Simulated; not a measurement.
# C4H4FNO at 3 levels of theory: results, times and hardware

C4H4FNO (SMILES O=C1CC(F)=CN1) has 11 atoms, and is taken here as neutral and with spin multiplicity 1. A run at the CCSD(T)/def2-SVP level (118 basis functions) needed 21 s, on 2 threads of an Intel Xeon at 2.7 GHz.

Neighbour distances include: C–F 1.33 Å, C–O 1.21 Å, C–N 1.38 to 1.41 Å, C–C 1.34 to 1.54 Å. Single points, computed with an electronic-structure code. Hardware for each run: 2 threads of an Intel Xeon at 2.7 GHz.
- MP2 (def2-TZVPP, 273 functions; 7 frozen orbitals): 11 s; energy −383.98974 hartree, correlation energy −1.30274 hartree
- CCSD(T) (def2-SVP, 118 functions; 7 frozen orbitals): 21 s; energy −383.34907 hartree, correlation energy −1.11224 hartree

No cost ratio is given, since the runs differ in settings.

Another geometry was used too. Neighbour distances include: C–F 1.34 Å, C–O 1.20 Å, C–N 1.37 to 1.39 Å, C–C 1.33 to 1.52 Å. Single point, run with an electronic-structure code. Settings: def2-SVP (118 functions); no search from other starts. r²SCAN-D4 took 2.1 s on 2 threads of an Intel Xeon at 2.7 GHz. Result: energy −384.15173 hartree.

The CCSD(T)/def2-SVP run was launched with `dft run input.yaml --threads 2 --pin off --max-ram 4350MiB --events-out events.jsonl --progress --plain --runs-dir runs`.

Each time is the wall time of a single run on a host shared with other jobs, which makes it rough. The program was a development build of December 2026, and later builds may differ in speed. Unless noted, its times include a search for a lower state from other starts. The results hold for the settings shown, and need not be converged.
